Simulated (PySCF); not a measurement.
# How long does PBE0 take for C8H16Ge?

C8H16Ge (SMILES C[C](C)(C)[GeH]1[CH2]C=C[CH2]1) has 25 atoms, and is taken here as neutral and with spin multiplicity 1. An NMR calculation at the PBE0/pcSseg-1 level (257 basis functions) took 67 s in PySCF, on 1 thread of an Intel Xeon Platinum 8559C (Emerald Rapids). Every run below took under five minutes.

Neighbour distances: Ge–C 1.97 to 1.98 Å, C–C 1.34 to 1.53 Å, Ge–H 1.55 Å, C–H 1.10 to 1.11 Å. NMR calculations, computed with PySCF 2.14.0 (with in-house routines). Settings: pcSseg-1 (257 functions); density fitting. Each run used 1 thread of an Intel Xeon Platinum 8559C (Emerald Rapids).
- B97-2: 57 s; mean C shielding 132.1 ppm, mean H shielding 29.40 ppm, HOMO–LUMO gap 7.23 eV
- PBE0 (also field gradients): 67 s; mean C shielding 132.0 ppm, mean H shielding 29.29 ppm, HOMO–LUMO gap 7.53 eV

No cost ratio is given, since the runs differ in settings.

Each time is the wall time of a single run on a host shared with other jobs, which makes it rough. Results belong to these settings; their convergence is not shown here.
